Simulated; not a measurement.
# C5H2FNO at 3 levels of theory: results, times and hardware

C5H2FNO (SMILES N#Cc1ccoc1F) has 10 atoms, and is taken here as neutral and with spin multiplicity 1. A run at the CCSD(T)/def2-SVP level (122 basis functions) needed 20 s, on 2 threads of an Intel Xeon Platinum 8488C (Sapphire Rapids).

Neighbour distances include: C–F 1.30 Å, C–O 1.33 to 1.38 Å, C–N 1.16 Å, C–C 1.36 to 1.45 Å. Single points, run with an electronic-structure code. Each one ran with 2 threads of an Intel Xeon Platinum 8488C (Sapphire Rapids).
- MP2 (def2-TZVPP, 276 functions; 8 frozen orbitals): 10 s; energy −420.79318 hartree, correlation energy −1.42495 hartree
- CCSD(T) (def2-SVP, 122 functions; 8 frozen orbitals): 20 s; energy −420.09218 hartree, correlation energy −1.21649 hartree

No cost ratio is given, since the runs differ in settings.

Another geometry was used too. Neighbour distances include: C–F 1.32 Å, C–O 1.33 to 1.35 Å, C–N 1.15 Å, C–C 1.36 to 1.43 Å. Single point, run with an electronic-structure code. Settings: def2-SVP (122 functions); no search from other starts. r²SCAN-D4 took 1.7 s on 2 threads of an Intel Xeon Platinum 8488C (Sapphire Rapids). Result: energy −420.96431 hartree.

The CCSD(T)/def2-SVP run was launched with `dft run input.yaml --threads 2 --pin off --max-ram 4350MiB --events-out events.jsonl --progress --plain --runs-dir runs`.

Times are wall-clock times, each measured once on a host shared with other jobs, which makes it rough. The program was a development build of December 2026, and later builds may differ in speed. Unless noted, its times include a search for a lower state from other starts. Results belong to these settings; their convergence is not shown here.
